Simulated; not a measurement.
# The cost of calculations on CuInSiH3F

CuInSiH3F has 7 atoms, and is taken here as neutral and with spin multiplicity 1. A run at the CCSD(T)/def2-SVP level (104 basis functions) took 11 s, on 2 threads of an Intel Xeon 6975P-C (Granite Rapids). Every run below took under a minute.

Neighbour distances include: Cu–In 2.70 Å, In–F 2.21 Å, Cu–Si 2.24 Å, Cu–F 1.93 Å. Single points, computed with an electronic-structure code. Settings: core potential. Each run used 2 threads of an Intel Xeon 6975P-C (Granite Rapids).
- PBE0 (def2-TZVPD, 214 functions; also forces): 5.7 s; energy −2221.47452 hartree, HOMO–LUMO gap 4.32 eV, dipole 4.12 D
- MP2 (def2-TZVPP, 229 functions; 15 frozen orbitals): 6.0 s; energy −2219.93204 hartree, correlation energy −1.55987 hartree
- CCSD(T) (def2-SVP, 104 functions; 15 frozen orbitals): 11 s; energy −2218.71506 hartree, correlation energy −0.80182 hartree

No ratio to PBE0/def2-TZVPD is drawn for MP2/def2-TZVPP or CCSD(T)/def2-SVP, since the runs differ in settings.

Another geometry was used too. Neighbour distances include: Cu–In 2.76 Å, In–F 2.35 Å, Cu–Si 2.27 Å, Cu–F 1.91 Å. Single point, run with an electronic-structure code. Settings: def2-SVP (104 functions); no search from other starts; core potential. r²SCAN-D4 took 1.2 s on 2 threads of an Intel Xeon 6975P-C (Granite Rapids). Result: energy −2221.45428 hartree, HOMO–LUMO gap 2.98 eV.

The CCSD(T)/def2-SVP run was launched with `dft run input.yaml --threads 2 --pin off --max-ram 4350MiB --events-out events.jsonl --progress --plain --runs-dir runs`.

Times are wall-clock times, each measured once on a shared host, where other jobs can slow it. The times of the program are those of a development build of December 2026. Unless noted, its times include a search for a lower state from other starts. Results belong to these settings; their convergence is not shown here.
